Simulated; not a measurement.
# What PBE and MP2 cost for Cd5O5

Cd5O5 has 10 atoms, and is taken here as neutral and with spin multiplicity 1. A run at the MP2/def2-SVP level (225 basis functions) took 19 s, on 4 threads of an Intel Xeon 6975P-C (Granite Rapids), building on an earlier run. Every run below took under a minute.

Neighbour distances: Cd–Cd 2.80 to 3.18 Å, Cd–O 2.29 to 2.59 Å, O–O 1.28 to 1.43 Å. Single points, computed with an electronic-structure code. Settings: no search from other starts; core potential; started from an earlier run. Hardware for each run: 4 threads of an Intel Xeon 6975P-C (Granite Rapids).
- PBE-D4 (def2-TZVP, 355 functions; also forces): 6.0 s; energy −1214.60360 hartree, HOMO–LUMO gap 1.28 eV, dipole 3.33 D
- r²SCAN-D4 (def2-TZVP, 355 functions): 9.5 s; energy −1215.01072 hartree, HOMO–LUMO gap 1.43 eV
- HSE06-D4 (def2-TZVP, 355 functions): 12 s; energy −1214.43215 hartree, HOMO–LUMO gap 1.86 eV
- PBE0-D4 (def2-TZVP, 355 functions): 16 s; energy −1214.45080 hartree, HOMO–LUMO gap 2.54 eV
- MP2 (def2-SVP, 225 functions; 5 frozen orbitals): 19 s; energy −1210.61466 hartree, correlation energy −2.87918 hartree

No ratio to PBE-D4/def2-TZVP is drawn for the higher levels, since the runs differ in settings.

The MP2/def2-SVP run was launched with `dft run in.yaml --threads 4 --pin off --events-out ev --progress --plain --max-ram 4787MiB`.

Each time is the wall time of a single run on a shared host, where other jobs can slow it. The times of the program are those of a development build of December 2026. Results belong to these settings; their convergence is not shown here.
